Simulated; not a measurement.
# CH6GeSn at 2 levels of theory: results, times and hardware

CH6GeSn (SMILES [CH3][Ge][SnH3]) has 9 atoms, and is taken here as neutral and with spin multiplicity 3, which need not be its ground state. A run at the r²SCAN-D4/def2-SVP level (102 basis functions) took 6.0 s, on 2 threads of an Intel Xeon at 2.5 GHz (Skylake/Cascade Lake). Every run below took under ten seconds.

Neighbour distances: Sn–Ge 2.62 Å, Ge–C 2.04 Å, Sn–H 1.73 to 1.76 Å, C–H 1.09 Å. Single points, run with an electronic-structure code. Settings: unrestricted. Each one ran with 2 threads of an Intel Xeon at 2.5 GHz (Skylake/Cascade Lake).
- r²SCAN-D4 (def2-SVP, 102 functions; no search from other starts; core potential): 6.0 s; energy −2332.68649 hartree
- HF (STO-3G, 56 functions): 3.3 s; energy −8055.90150 hartree

No cost ratio is given, since the runs differ in settings.

The r²SCAN-D4/def2-SVP run was launched with `dft run input.yaml --threads 2 --pin off --max-ram 4350MiB --events-out events.jsonl --progress --plain --runs-dir runs`.

Times are wall-clock times, each measured once on a host shared with other jobs, which makes it rough. The times of the program are those of a development build of December 2026. Unless noted, its times include a search for a lower state from other starts. Results belong to these settings; their convergence is not shown here.
